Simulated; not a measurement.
# Timings for K2Cr2AsHO10: PBE and r²SCAN

The system is a periodic cell of composition K2Cr2AsHO10. A run at the r²SCAN level (48 atoms, 4×4×2 k mesh) took 9.1 min, on 1 thread of an Arm Neoverse V2. Every run below took under ten minutes.

Cell: 48 atoms, space group P3_2, edges of 7.844, 7.844 and 14.746 Å, angles of 90°, 90° and 120°, 16.37 Å³ per atom. Single points with forces, stress, populations and field gradients, computed with an electronic-structure code. Settings: a 4×4×2 k mesh; no spin polarisation. Each one ran with 1 thread of an Arm Neoverse V2.
- PBE (plane waves to 420 eV with PAW): 4.5 min; gap 2.59 eV, pressure −1.5 GPa, largest force 0.753 eV/Å
- r²SCAN (plane waves to 500 eV with PAW): 9.1 min; gap 2.88 eV, pressure −5.4 GPa, largest force 1.387 eV/Å

No cost ratio is given, since the runs differ in settings. The forces show that the atoms are well away from equilibrium.

The r²SCAN run was launched with `dft run input.yaml --threads 1 --pin off --max-ram 3072MiB --backend cpu --events-out ev --progress --plain --runs-dir out`.

Times are wall-clock times, each measured once on a shared host, where other jobs can slow it. The times of the program are those of a development build of December 2026. Gaps are read on the k mesh, which can miss the band edges. Results belong to these settings; their convergence is not shown here.
